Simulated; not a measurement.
# BH2O2Br at 11 levels of theory: results, times and hardware

BH2O2Br has 6 atoms, and is taken here as neutral and with spin multiplicity 1. A run at the CCSD(T)/def2-TZVPP level (169 basis functions) needed 18 s, on 8 threads of an Arm Neoverse V2.

Neighbour distances: B–Br 1.96 Å, B–O 1.35 Å, O–H 0.96 Å. The geometry need not be a minimum. Single points, run with an electronic-structure code. Each run used 8 threads of an Arm Neoverse V2.

| Method | Basis | Energy (hartree) | Correlation energy (hartree) | HOMO–LUMO gap (eV) | Wall time | Notes |
| --- | --- | --- | --- | --- | --- | --- |
| BLYP-D4 | def2-TZVPP (169 functions) | −2750.88566 | – | – | 0.65 s |  |
| PBE-D4 | def2-TZVPP (169 functions) | −2750.30532 | – | – | 0.60 s |  |
| B97M-V | def2-TZVPP (169 functions) | −2750.38957 | – | – | 2.3 s |  |
| r²SCAN-D4 | def2-TZVPP (169 functions) | −2750.78556 | – | – | 1.3 s |  |
| B3LYP-D4 | def2-TZVPP (169 functions) | −2750.92615 | – | – | 0.90 s |  |
| PBE0-D4 | def2-TZVPP (169 functions) | −2750.39878 | – | 9.08 | 0.80 s |  |
| ωB97M-V | def2-TZVPP (169 functions) | −2750.69296 | – | – | 2.2 s |  |
| B2PLYP | def2-TZVPP (169 functions) | −2750.38641 | – | – | 1.4 s | 12 frozen orbitals |
| MP2 | def2-QZVPP (320 functions) | −2749.49817 | −1.21279 | – | 4.1 s | 12 frozen orbitals |
| RPA@PBE | def2-TZVPP (169 functions) | −2749.46087 | −1.28067 | – | 1.2 s | 12 frozen orbitals |
| CCSD(T) | def2-TZVPP (169 functions) | −2749.11763 | −0.88989 | – | 18 s | 12 frozen orbitals |

At the same numerical settings on the same kind of machine, B2PLYP/def2-TZVPP took about 0.58 times as long as B97M-V/def2-TZVPP, RPA@PBE/def2-TZVPP about 0.54 times and CCSD(T)/def2-TZVPP about 7.8 times. A ratio under one can come from fewer iterations or a quieter host. No ratio to B97M-V/def2-TZVPP is drawn for B3LYP-D4/def2-TZVPP, PBE0-D4/def2-TZVPP or MP2/def2-QZVPP, because of different settings or a very short run.

Neighbour distances at the start: B–Br 1.95 Å, B–O 1.36 to 1.37 Å, O–H 0.97 to 0.98 Å. Geometry optimisations, run with an electronic-structure code. Each one ran with 1 thread of an Arm Neoverse N1.

| Method | Basis | Energy (hartree) | Correlation energy (hartree) | Dipole (D) | Wall time |
| --- | --- | --- | --- | --- | --- |
| PBE0-D4 | def2-SVP (84 functions) | −2749.87660 | – | 2.21 | 42 s |
| MP2 | def2-TZVP | −2749.06712 | −0.84335 | – | 2.4 min |

No ratio is drawn from the two times, since the runs differ in settings.

The CCSD(T)/def2-TZVPP run was launched with `dft run in.yaml --threads 8 --pin off --events-out ev --progress --plain --max-ram 19148MiB`.

Times are wall-clock times, each measured once on a host shared with other jobs, which makes it rough. The program was a development build of December 2026, and later builds may differ in speed. Unless noted, its times include a search for a lower state from other starts. The results hold for the settings shown, and need not be converged.
